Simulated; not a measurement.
# BSiH3O2 at 6 levels of theory: results, times and hardware

BSiH3O2 has 7 atoms, and is taken here as neutral and with spin multiplicity 1. A run at the CCSD(T)/def2-TZVPP level (177 basis functions) took 14 s, on 2 threads of an AMD EPYC 9R45 (Zen 5).

Neighbour distances: Si–O 1.63 to 1.65 Å, B–O 1.34 Å, O–H 0.96 Å, B–H 1.20 Å. Single points, computed with an electronic-structure code. Settings: def2-TZVPP (177 functions). Each run used 2 threads of an AMD EPYC 9R45 (Zen 5).

| Method | Energy (hartree) | Correlation energy (hartree) | HOMO–LUMO gap (eV) | Wall time | Notes |
| --- | --- | --- | --- | --- | --- |
| PBE-D4 | −466.42063 | – | – | 0.81 s |  |
| r²SCAN-D4 | −466.65031 | – | – | 1.1 s |  |
| B3LYP-D4 | −466.80930 | – | – | 1.1 s |  |
| PBE0-D4 | −466.45017 | – | 5.93 | 0.95 s |  |
| ωB97M-V | −466.70106 | – | – | 2.6 s |  |
| CCSD(T) | −466.00141 | −0.72218 | – | 14 s | 8 frozen orbitals |

With matching settings and hardware, ωB97M-V took about 2.3 times as long as r²SCAN-D4, and CCSD(T) about 12 times. No ratio to r²SCAN-D4 is drawn for PBE0-D4, because of a very short run.

The CCSD(T) run was launched with `dft run in.yaml --threads 2 --pin off --events-out ev --progress --plain --max-ram 4352MiB`.

Times are wall-clock times, each measured once on a host shared with other jobs, which makes it rough. The program was a development build of December 2026, and later builds may differ in speed. Unless noted, its times include a search for a lower state from other starts. The results hold for the settings shown, and need not be converged.
